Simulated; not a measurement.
# Timings for Ir3Rh: PBE and r²SCAN

The system is a crystal of composition Ir3Rh. A run at the r²SCAN level (4 atoms, 16×16×6 k mesh) needed 2.3 min, on 1 thread of an Arm Neoverse V2.

Cell: 4 atoms, space group P4/mmm, edges of 2.730, 2.730 and 7.722 Å, angles of 90°, 14.38 Å³ per atom. Single points with forces and stress, run with an electronic-structure code. Settings: no spin polarisation. Each run used 1 thread of an Arm Neoverse V2.

| Method | Basis | k mesh | Gap (eV) | Pressure (GPa) | Largest force (eV/Å) | Wall time | Notes |
| --- | --- | --- | --- | --- | --- | --- | --- |
| PBE | PAW, 420 eV | 6×6×2 | none | −0.3 | 0.053 | 2.2 s |  |
| r²SCAN | PAW, 500 eV | 16×16×6 | none | −7.1 | 0.050 | 2.3 min | also bands on a path, DOS, Bader charges and populations |

No ratio is drawn from the two times, since the runs differ in settings.

The r²SCAN run was launched with `dft run input.yaml --threads 1 --pin off --max-ram 3072MiB --backend cpu --events-out ev --progress --plain --runs-dir out`.

Times are wall-clock times, each measured once on a shared host, where other jobs can slow it. The program was a development build of December 2026, and later builds may differ in speed. Results belong to these settings; their convergence is not shown here.
